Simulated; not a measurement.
# Timings for In32P31: PBEsol and HSE06

The system is a supercell of composition In32P31 with a charge of +1 per cell. A run at the HSE06 level (63 atoms, 1×1×1 shifted k mesh) finished in 27 s, on one NVIDIA GB200 GPU and 8 threads of an Arm Neoverse V2.

Cell: 63 atoms, edges of 11.756 Å, angles of 90°, 25.79 Å³ per atom. Single point with forces, populations and analysis of states, computed with an electronic-structure code. Settings: plane waves to 420 eV with PAW; a 1×1×1 shifted k mesh; no spin polarisation; symmetry off. HSE06 took 27 s on one NVIDIA GB200 GPU and 8 threads of an Arm Neoverse V2. Result: gap 2.12 eV, largest force 0.083 eV/Å.

Starting cell: 63 atoms, edges of 11.756 Å, angles of 90°, 25.79 Å³ per atom. Its atoms' positions may differ from those above. Relaxation of the atoms, run with an electronic-structure code. Further output: populations. Settings: plane waves to 420 eV with PAW; a 1×1×1 shifted k mesh; no spin polarisation; symmetry off. PBEsol took 6.6 s on one NVIDIA GB200 GPU and 8 threads of an Arm Neoverse V2. Result: gap 1.37 eV.

The HSE06 run was launched with `dft run in.yaml --threads 8 --pin off --max-ram 118750MiB --runs-dir r --events-out ev --progress --plain --backend cuda --devices 0, --max-vram 170GiB`.

Each time is the wall time of a single run on a shared host, where other jobs can slow it. Other jobs may have used the GPU too. The program was a development build of December 2026, and later builds may differ in speed. Gaps lie between the cell's highest filled and lowest empty level on the k mesh. The results hold for the settings shown, and need not be converged.
